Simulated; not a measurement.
# Timings for MgBeNHS: HF and r²SCAN

MgBeNHS has 5 atoms, and is taken here as neutral and with spin multiplicity 1. A run at the r²SCAN-D4/def2-SVP level (64 basis functions) finished in 2.4 s, on 2 threads of an Intel Xeon at 2.5 GHz (Skylake/Cascade Lake). Every run below took under ten seconds.

Neighbour distances include: Mg–S 3.07 Å, N–S 1.66 Å, Be–S 1.96 Å, Mg–N 1.93 Å. Single points, computed with an electronic-structure code. Each one ran with 2 threads of an Intel Xeon at 2.5 GHz (Skylake/Cascade Lake).
- r²SCAN-D4 (def2-SVP, 64 functions; no search from other starts): 2.4 s; energy −667.98230 hartree, HOMO–LUMO gap 0.43 eV
- HF (STO-3G, 29 functions): 0.45 s; energy −659.00494 hartree

No cost ratio is given, since the runs differ in settings.

The r²SCAN-D4/def2-SVP run was launched with `dft run input.yaml --threads 2 --pin off --max-ram 4350MiB --events-out events.jsonl --progress --plain --runs-dir runs`.

Each time is the wall time of a single run on a host shared with other jobs, which makes it rough. The times of the program are those of a development build of December 2026. Unless noted, its times include a search for a lower state from other starts. The results hold for the settings shown, and need not be converged.
